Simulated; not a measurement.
# How long does r²SCAN take for NH2TeF5?

The system is a crystal of composition NH2TeF5. A run at the r²SCAN level (18 atoms, 4×3×4 k mesh) needed 67 s, on 2 threads of an Arm Neoverse V1.

Starting cell: 18 atoms, space group P2_1, edges of 5.163, 9.083 and 5.262 Å, angles of 90°, 112.2° and 90°, 12.69 Å³ per atom. Relaxation of the atoms, run with an electronic-structure code. Further output: populations, fields on a grid and field gradients. Settings: plane waves to 420 eV with PAW; a 5×3×5 k mesh; no spin polarisation. PBE took 10 min on 2 threads of an Arm Neoverse N1. Result: gap 2.68 eV.

Cell: 18 atoms, space group P2_1, edges of 5.163, 9.083 and 5.262 Å, angles of 90°, 112.2° and 90°, 12.69 Å³ per atom. Single point with forces, stress, populations, fields on a grid and field gradients, computed with an electronic-structure code. Settings: plane waves to 500 eV with PAW; a 4×3×4 k mesh; no spin polarisation. r²SCAN took 67 s on 2 threads of an Arm Neoverse V1. Result: gap 3.24 eV, pressure −3.6 GPa, largest force 0.723 eV/Å.

The forces show that the atoms are well away from equilibrium.

The r²SCAN run was launched with `dft run input.yaml --threads 2 --pin off --max-ram 5120MiB --backend cpu --events-out ev --progress --plain --runs-dir out`.

Times are wall-clock times, each measured once on a shared host, where other jobs can slow it. The program was a development build of December 2026, and later builds may differ in speed. Gaps are read on the k mesh, which can miss the band edges. The results hold for the settings shown, and need not be converged.
